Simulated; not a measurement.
# How long does CCSD(T) take for CH4AlO?

CH4AlO (SMILES [CH3][AlH][O]) has 7 atoms, and is taken here as neutral and with spin multiplicity 2. A run at the CCSD(T)/def2-TZVPP level (160 basis functions) finished in 73 s, on 2 threads of an Arm Neoverse V2. Every run below took under five minutes.

Neighbour distances: Al–O 1.73 Å, Al–C 1.94 Å, Al–H 1.58 Å, C–H 1.09 Å. Single points, run with an electronic-structure code. Settings: def2-TZVPP (160 functions); unrestricted. Each one ran with 2 threads of an Arm Neoverse V2.

| Method | Energy (hartree) | Correlation energy (hartree) | Wall time | Notes |
| --- | --- | --- | --- | --- |
| PBE-D4 | −357.91138 | – | 4.8 s |  |
| r²SCAN-D4 | −358.09958 | – | 10 s |  |
| B3LYP-D4 | −358.22344 | – | 8.0 s |  |
| PBE0-D4 | −357.94141 | – | 8.0 s |  |
| ωB97M-V | −358.12008 | – | 30 s |  |
| CCSD(T) | −357.53111 | −0.49667 | 73 s | 7 frozen orbitals |

No ratio to PBE-D4 is drawn for the higher levels, because of different settings or searches for a lower state.

Another geometry was used too. Neighbour distances: Al–O 1.74 Å, Al–C 1.95 Å, Al–H 1.59 Å, C–H 1.10 Å. Single points, run with an electronic-structure code. Settings: def2-TZVP (123 functions); unrestricted. Each one ran with 1 thread of an Arm Neoverse V1.

| Method | Energy (hartree) | Correlation energy (hartree) | Wall time | Notes |
| --- | --- | --- | --- | --- |
| PBE | −357.90667 | – | 8.1 s |  |
| HF | −357.03260 | – | 9.0 s |  |
| MP2 | −357.46524 | −0.43264 | 9.3 s | 7 frozen orbitals |

No ratio to PBE is drawn for MP2, because of searches for a lower state.

The CCSD(T)/def2-TZVPP run was launched with `dft run in.yaml --threads 2 --pin off --events-out ev --progress --plain --max-ram 4352MiB`.

Each time is the wall time of a single run on a host shared with other jobs, which makes it rough. The times of the program are those of a development build of December 2026. Unless noted, its times include a search for a lower state from other starts. The results hold for the settings shown, and need not be converged.
